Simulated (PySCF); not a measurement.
# Timings for C2H8OSi2: KT3 and PBE0

C2H8OSi2 (SMILES C1C[SiH2]O[SiH2]1) has 13 atoms, and is taken here as neutral and with spin multiplicity 1. A TDDFT calculation at the PBE0/def2-SVPD level (175 basis functions) took 11 s in PySCF, on 1 thread of an Intel Xeon 6975P-C (Granite Rapids).

Neighbour distances include: Si–O 1.64 Å, Si–C 1.91 Å, C–C 1.54 Å, Si–H 1.46 Å. TDDFT calculations with polarisability, computed with PySCF 2.14.0 (with in-house routines). Settings: density fitting. Hardware for each run: 1 thread of an Intel Xeon 6975P-C (Granite Rapids).

| Method | Basis | Lowest singlet excitation (eV) | HOMO–LUMO gap (eV) | Wall time | Notes |
| --- | --- | --- | --- | --- | --- |
| KT3 | MINI (41 functions) | 7.03 | 6.83 | 2.2 s | 3 singlets and 5 triplets; Tamm–Dancoff |
| PBE0 | def2-SVPD (175 functions) | 6.97 | 8.32 | 11 s | 6 singlets and 2 triplets |

No cost ratio is given, since the runs differ in settings.

Times are wall-clock times, each measured once on a host shared with other jobs, which makes it rough. The results hold for the settings shown, and need not be converged.
